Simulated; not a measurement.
# Timings for BH4SF: PBE, CCSD(T) and more

BH4SF has 7 atoms, and is taken here as neutral and with spin multiplicity 1. A run at the CCSD(T)/def2-TZVPP level (160 basis functions) took 20 s, on 2 threads of an Arm Neoverse V1. Every run below took under a minute.

Neighbour distances: B–S 2.16 Å, B–F 1.36 Å, S–H 1.34 Å, B–H 1.21 Å. Single points, computed with an electronic-structure code. Each one ran with 2 threads of an Arm Neoverse V1.

| Method | Basis | Energy (hartree) | Correlation energy (hartree) | HOMO–LUMO gap (eV) | Wall time | Notes |
| --- | --- | --- | --- | --- | --- | --- |
| BLYP-D4 | def2-TZVPP (160 functions) | −525.36633 | – | – | 1.3 s |  |
| PBE-D4 | def2-TZVPP (160 functions) | −525.07500 | – | – | 1.3 s |  |
| B97M-V | def2-TZVPP (160 functions) | −525.25859 | – | – | 6.5 s |  |
| r²SCAN-D4 | def2-TZVPP (160 functions) | −525.30093 | – | – | 2.9 s |  |
| B3LYP-D4 | def2-TZVPP (160 functions) | −525.42402 | – | – | 1.8 s |  |
| PBE0-D4 | def2-TZVPP (160 functions) | −525.11647 | – | 7.89 | 1.6 s |  |
| ωB97M-V | def2-TZVPP (160 functions) | −525.31499 | – | – | 6.0 s |  |
| PBE-QIDH | def2-TZVPP (160 functions) | −525.01399 | – | – | 3.1 s | 7 frozen orbitals |
| MP2 | def2-QZVPP (304 functions) | −524.70508 | −0.61020 | – | 9.0 s | 7 frozen orbitals |
| RPA@PBE | def2-TZVPP (160 functions) | −524.97749 | −0.93962 | – | 3.0 s | 7 frozen orbitals |
| CCSD(T) | def2-TZVPP (160 functions) | −524.69556 | −0.61793 | – | 20 s | 7 frozen orbitals |

On like hardware and at like settings, PBE-QIDH/def2-TZVPP took about 2.4 times as long as PBE-D4/def2-TZVPP, RPA@PBE/def2-TZVPP about 2.3 times and CCSD(T)/def2-TZVPP about 15 times. No ratio to PBE-D4/def2-TZVPP is drawn for MP2/def2-QZVPP, since the runs differ in settings.

The CCSD(T)/def2-TZVPP run was launched with `dft run in.yaml --threads 2 --pin off --events-out ev --progress --plain --max-ram 4352MiB`.

Each time is the wall time of a single run on a shared host, where other jobs can slow it. The program was a development build of December 2026, and later builds may differ in speed. Unless noted, its times include a search for a lower state from other starts. Results belong to these settings; their convergence is not shown here.
